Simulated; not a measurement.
# Timings for SiO2: PBEsol, HSE06 and more

The system is a periodic cell of composition SiO2. A run at the HSE06 level (72 atoms, 1×1×1 shifted k mesh) needed 21 s, on one NVIDIA GB300 GPU and 8 threads of an Arm Neoverse V2. Every run below took under a minute.

Cell: 72 atoms, space group P1, edges of 9.902, 9.902 and 10.886 Å, angles of 90°, 90° and 120°, 12.84 Å³ per atom. Single points with forces, populations and analysis of states, computed with an electronic-structure code. Settings: a 1×1×1 shifted k mesh; no spin polarisation; symmetry off. Hardware for each run: one NVIDIA GB300 GPU and 8 threads of an Arm Neoverse V2.

| Method | Basis | Gap (eV) | Largest force (eV/Å) | Wall time | Notes |
| --- | --- | --- | --- | --- | --- |
| PBEsol | PAW, 420 eV | 1.44 | 70.331 | 4.4 s | also stress |
| r²SCAN | PAW, 500 eV | 1.90 | 71.307 | 5.9 s |  |
| HSE06 | PAW, 420 eV | 2.97 | 71.079 | 21 s |  |

No ratio to PBEsol is drawn for r²SCAN or HSE06, since the runs differ in settings. The gap is 1.53 eV wider with HSE06 than with PBEsol. The forces show that the atoms are well away from equilibrium.

Times are wall-clock times, each measured once on a shared host, where other jobs can slow it. Other jobs may have used the GPU too. The times of the program are those of a development build of December 2026. Gaps are read on the k mesh, which can miss the band edges. The 1×1×1 mesh is coarse, and a denser one would cost more. Results belong to these settings; their convergence is not shown here.
